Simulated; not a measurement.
# Timings for C5H4FNSe: r²SCAN, CCSD(T) and more

C5H4FNSe (SMILES Fc1cccnc1[SeH]) has 12 atoms, and is taken here as neutral and with spin multiplicity 1. A run at the CCSD(T)/def2-SVP level (150 basis functions) took 57 s, on 4 threads of an Arm Neoverse V1.

Neighbour distances include: C–Se 1.92 Å, C–F 1.34 Å, C–N 1.33 to 1.34 Å, C–C 1.39 to 1.41 Å. Single points, run with an electronic-structure code. Each run used 4 threads of an Arm Neoverse V1.

| Method | Basis | Energy (hartree) | Correlation energy (hartree) | Wall time | Notes |
| --- | --- | --- | --- | --- | --- |
| MP2 | def2-TZVPP (321 functions) | −2747.00640 | −1.49529 | 13 s | 16 frozen orbitals |
| CCSD(T) | def2-SVP (150 functions) | −2746.11295 | −1.29806 | 57 s | 16 frozen orbitals |

No cost ratio is given, since the runs differ in settings.

Another geometry was used too. Neighbour distances include: C–Se 1.89 Å, C–F 1.35 Å, C–N 1.32 Å, C–C 1.38 to 1.39 Å. Single point, run with an electronic-structure code. Settings: def2-SVP (150 functions); no search from other starts. r²SCAN-D4 took 2.9 s on 4 threads of an Arm Neoverse V1. Result: energy −2748.33639 hartree.

The CCSD(T)/def2-SVP run was launched with `dft run input.yaml --threads 4 --pin off --max-ram 7830MiB --events-out events.jsonl --progress --plain --runs-dir runs`.

Times are wall-clock times, each measured once on a host shared with other jobs, which makes it rough. The times of the program are those of a development build of December 2026. Unless noted, its times include a search for a lower state from other starts. Results belong to these settings; their convergence is not shown here.
